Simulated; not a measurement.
# Timings for C12H10Cl2Si: PBE, RPA@HF and more

C12H10Cl2Si has 25 atoms, and is taken here as neutral and with spin multiplicity 3, which need not be its ground state. A run at the RPA@HF/ANO-RCC-VTZP level (602 basis functions) finished in 88 s, on one NVIDIA H100 GPU and 11 threads of an AMD EPYC 7R13 (Zen 3). Every run below took under five minutes.

Neighbour distances: Si–Cl 2.09 Å, Si–C 1.88 Å, C–C 1.40 to 1.41 Å, C–H 1.10 Å. Single points, computed with an electronic-structure code. Settings: def2-SVP (272 functions); unrestricted; no search from other starts. Hardware for each run: 4 threads of an Arm Neoverse V2.

| Method | Energy (hartree) | Wall time | Notes |
| --- | --- | --- | --- |
| PBE-D4 | −1671.37093 | 32 s | started from an earlier run |
| r²SCAN-D4 | −1672.12104 | 27 s | started from an earlier run |
| PBE0-D4 | −1671.52099 | 30 s |  |

No ratio to PBE-D4 is drawn for r²SCAN-D4 or PBE0-D4, because of different settings or a start from an earlier run.

Another geometry was used too. Neighbour distances: Si–Cl 2.06 Å, Si–C 1.85 Å, C–C 1.38 to 1.40 Å, C–H 1.08 to 1.09 Å. Single point, run with an electronic-structure code. Settings: ANO-RCC-VTZP (602 functions); unrestricted. RPA@HF (27 frozen orbitals) took 88 s on one NVIDIA H100 GPU and 11 threads of an AMD EPYC 7R13 (Zen 3). Result: energy −1674.71031 hartree, correlation energy −2.68267 hartree.

⟨S²⟩ of the unrestricted determinant reaches 2.73, against 2.00 for a pure spin state.

The RPA@HF/ANO-RCC-VTZP run was launched with `dft run in.yaml --threads 11 --pin off --events-out ev --progress --plain --max-ram 166912MiB --backend cuda --devices 0, --max-vram 75GiB`.

Each time is the wall time of a single run on a shared host, where other jobs can slow it. The times of the program are those of a development build of December 2026. Unless noted, its times include a search for a lower state from other starts. The results hold for the settings shown, and need not be converged.
